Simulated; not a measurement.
# The cost of calculations on C3H4Si

C3H4Si has 8 atoms, and is taken here as neutral and with spin multiplicity 1. A run at the CCSD(T)/def2-TZVPP level (191 basis functions) finished in 40 s, on 2 threads of an Arm Neoverse V2. Every run below took under a minute.

Neighbour distances: Si–C 1.94 to 2.10 Å, C–C 1.26 Å, C–H 1.07 to 1.09 Å. Single points, run with an electronic-structure code. Settings: def2-TZVPP (191 functions). Each run used 2 threads of an Arm Neoverse V2.
- PBE-D4: 1.9 s; energy −405.82028 hartree
- r²SCAN-D4: 4.1 s; energy −406.01830 hartree
- B3LYP-D4: 2.2 s; energy −406.15349 hartree
- PBE0-D4: 2.3 s; energy −405.85276 hartree, HOMO–LUMO gap 3.95 eV
- ωB97M-V: 8.0 s; energy −406.05037 hartree
- CCSD(T) (8 frozen orbitals): 40 s; energy −405.41177 hartree, correlation energy −0.64819 hartree

At the same numerical settings on the same kind of machine, r²SCAN-D4 took about 2.1 times as long as PBE-D4, ωB97M-V about 4.2 times and CCSD(T) about 21 times.

The CCSD(T) run was launched with `dft run in.yaml --threads 2 --pin off --events-out ev --progress --plain --max-ram 4352MiB`.

Each time is the wall time of a single run on a host shared with other jobs, which makes it rough. The program was a development build of December 2026, and later builds may differ in speed. Unless noted, its times include a search for a lower state from other starts. Results belong to these settings; their convergence is not shown here.
